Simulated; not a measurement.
The cost of calculations on C3H6S

C3H6S has 10 atoms, and is taken here with a charge of +1 and with spin multiplicity 2. A run at the CCSD(T)/cc-pVDZ level (90 basis functions) needed 79 s, on 1 thread of an Arm Neoverse V1. Every run below took under five minutes.

Neighbour distances: C–S 1.83 Å, C–C 1.53 Å, C–H 1.09 Å. Single points, computed with an electronic-structure code. Settings: cc-pVDZ (90 functions); unrestricted. Each one ran with 1 thread of an Arm Neoverse V1.

Method    Energy (hartree)  Correlation energy (hartree)  Wall time  Notes
BLYP      −515.71067        –                             14 s
PBE       −515.45279        –                             13 s
r²SCAN    −515.68614        –                             26 s
HF        −514.32758        –                             4.2 s
B3LYP     −515.80127        –                             21 s
HSE06     −515.49242        –                             23 s
ωB97M-V   −515.69266        –                             2.4 min
PBE-QIDH  −515.35627        –                             22 s       8 frozen orbitals
MP2       −514.84829        −0.52071                      4.5 s      8 frozen orbitals
RPA@PBE   −515.17633        −0.89068                      24 s       8 frozen orbitals
CCSD(T)   −514.92142        −0.59384                      79 s       8 frozen orbitals

No ratio to PBE is drawn for the higher levels, because of different settings or searches for a lower state. MP2 gives 88 % of the correlation energy of CCSD(T).

The CCSD(T) run was launched with:
    dft run run.yaml --threads 1 --pin off --max-ram 3480MiB --events-out events.jsonl --progress --plain --runs-dir runs

Each time is the wall time of a single run on a host shared with other jobs, which makes it rough. The times of the program are those of a development build of December 2026. Unless noted, its times include a search for a lower state from other starts. The results hold for the settings shown, and need not be converged.
